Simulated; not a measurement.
# Pb8Se3S5: results and run times by method

The system is a periodic cell of composition Pb8Se3S5. A run at the HSE06 level (64 atoms, 1×1×1 k mesh) took 33 s, on one NVIDIA GB200 GPU and 8 threads of an Arm Neoverse V2. Every run below took under a minute.

Cell: 64 atoms, space group P1, edges of 11.953 Å, angles of 90°, 26.68 Å³ per atom. Single point with forces, populations and analysis of states, computed with an electronic-structure code. Settings: plane waves to 420 eV with PAW; a 1×1×1 k mesh; no spin polarisation. HSE06 took 33 s on one NVIDIA GB200 GPU and 8 threads of an Arm Neoverse V2. Result: gap 0.68 eV, largest force 0.105 eV/Å.

Starting cell: 64 atoms, space group P1, edges of 11.952 Å, angles of 90°, 26.68 Å³ per atom. Relaxation of the atoms and part of the cell, run with an electronic-structure code. Further output: populations. Settings: plane waves to 420 eV with PAW; a 1×1×1 shifted k mesh; no spin polarisation; symmetry off. PBEsol took 5.2 s on one NVIDIA GB200 GPU and 8 threads of an Arm Neoverse V2. Result: relaxed volume 26.68 Å³/atom, gap 1.42 eV.

The HSE06 run was launched with `dft run in.yaml --threads 8 --pin off --max-ram 118750MiB --runs-dir r --events-out ev --progress --plain --backend cuda --devices 0, --max-vram 170GiB`.

Times are wall-clock times, each measured once on a host shared with other jobs, which makes it rough. Other jobs may have used the GPU too. The times of the program are those of a development build of December 2026. Gaps are read on the k mesh, which can miss the band edges. The results hold for the settings shown, and need not be converged.
